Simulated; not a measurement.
# LiSiH2O: results and run times by method

LiSiH2O has 5 atoms, and is taken here with a charge of +1 and with spin multiplicity 1. A run at the CCSD(T)/def2-TZVPP level (120 basis functions) took 3.0 s, on 2 threads of an Arm Neoverse V2. Every run below took under ten seconds.

Neighbour distances include: Si–O 1.70 Å, Li–Si 2.72 Å, Li–O 1.84 Å, Si–H 1.57 Å. Single points, run with an electronic-structure code. Settings: def2-TZVPP (120 functions). Hardware for each run: 2 threads of an Arm Neoverse V2.

| Method | Energy (hartree) | Correlation energy (hartree) | HOMO–LUMO gap (eV) | Wall time | Notes |
| --- | --- | --- | --- | --- | --- |
| PBE-D4 | −373.03607 | – | – | 0.75 s |  |
| r²SCAN-D4 | −373.21564 | – | – | 1.6 s |  |
| B3LYP-D4 | −373.32389 | – | – | 0.90 s |  |
| PBE0-D4 | −373.06517 | – | 4.96 | 0.80 s |  |
| ωB97M-V | −373.24329 | – | – | 3.4 s |  |
| CCSD(T) | −372.70238 | −0.41519 | – | 3.0 s | 6 frozen orbitals |

On like hardware and at like settings, ωB97M-V took about 2.1 times as long as r²SCAN-D4, and CCSD(T) about 1.8 times. No ratio to r²SCAN-D4 is drawn for B3LYP-D4 or PBE0-D4, because of a very short run.

The CCSD(T) run was launched with `dft run in.yaml --threads 2 --pin off --events-out ev --progress --plain --max-ram 4352MiB`.

Times are wall-clock times, each measured once on a shared host, where other jobs can slow it. The times of the program are those of a development build of December 2026. Unless noted, its times include a search for a lower state from other starts. Results belong to these settings; their convergence is not shown here.
